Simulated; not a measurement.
# How long does CCSD(T) take for Na3Sb?

Na3Sb has 4 atoms, and is taken here as neutral and with spin multiplicity 1. A run at the CCSD(T)/def2-TZVPP level (146 basis functions) took 40 s, on 4 threads of an Arm Neoverse V2, building on an earlier run. Every run below took under a minute.

Neighbour distances: Na–Sb 2.84 Å, Na–Na 4.01 Å. Single points, computed with an electronic-structure code. Settings: no search from other starts. Each run used 4 threads of an Arm Neoverse V2.

| Method | Basis | Energy (hartree) | Correlation energy (hartree) | HOMO–LUMO gap (eV) | Dipole (D) | Wall time | Notes |
| --- | --- | --- | --- | --- | --- | --- | --- |
| PBE-D4 | def2-TZVP (146 functions) | −726.85026 | – | 1.46 | – | 1.3 s | core potential; started from an earlier run |
| revPBE-D4 | def2-TZVP (146 functions) | −727.12427 | – | 1.44 | – | 1.4 s | core potential; started from an earlier run |
| r²SCAN-D4 | def2-TZVP (146 functions) | −727.19607 | – | 1.61 | 6.90 | 3.4 s | core potential; started from an earlier run; also forces |
| HF | STO-3G (54 functions) | −6730.78262 | – | 9.99 | – | 0.20 s |  |
| BHLYP-D4 | def2-TZVP (146 functions) | −727.10453 | – | 3.46 | – | 2.0 s | core potential; started from an earlier run |
| PBE0-D4 | def2-TZVP (146 functions) | −726.89986 | – | 2.54 | – | 1.7 s | core potential; started from an earlier run |
| ωB97X-V | def2-TZVP (146 functions) | −727.05376 | – | 5.29 | – | 6.0 s | core potential; started from an earlier run |
| B2PLYP | def2-TZVP (146 functions) | −726.78006 | – | – | – | 2.9 s | 7 frozen orbitals; core potential; started from an earlier run |
| MP2 | def2-TZVP (146 functions) | −725.75287 | −0.87992 | – | – | 1.7 s | 7 frozen orbitals; core potential; started from an earlier run |
| RPA@PBE | def2-TZVP (146 functions) | −726.10512 | −1.25977 | – | – | 3.4 s | 7 frozen orbitals; core potential; started from an earlier run |
| CCSD(T) | def2-TZVPP (146 functions) | −725.77842 | −0.90548 | – | – | 40 s | 7 frozen orbitals; core potential; started from an earlier run |

No ratio to PBE-D4/def2-TZVP is drawn for the higher levels, because of different settings or a start from an earlier run.

The CCSD(T)/def2-TZVPP run was launched with `dft run in.yaml --threads 4 --pin off --events-out ev --progress --plain --max-ram 3916MiB`.

Times are wall-clock times, each measured once on a shared host, where other jobs can slow it. The program was a development build of December 2026, and later builds may differ in speed. Results belong to these settings; their convergence is not shown here.
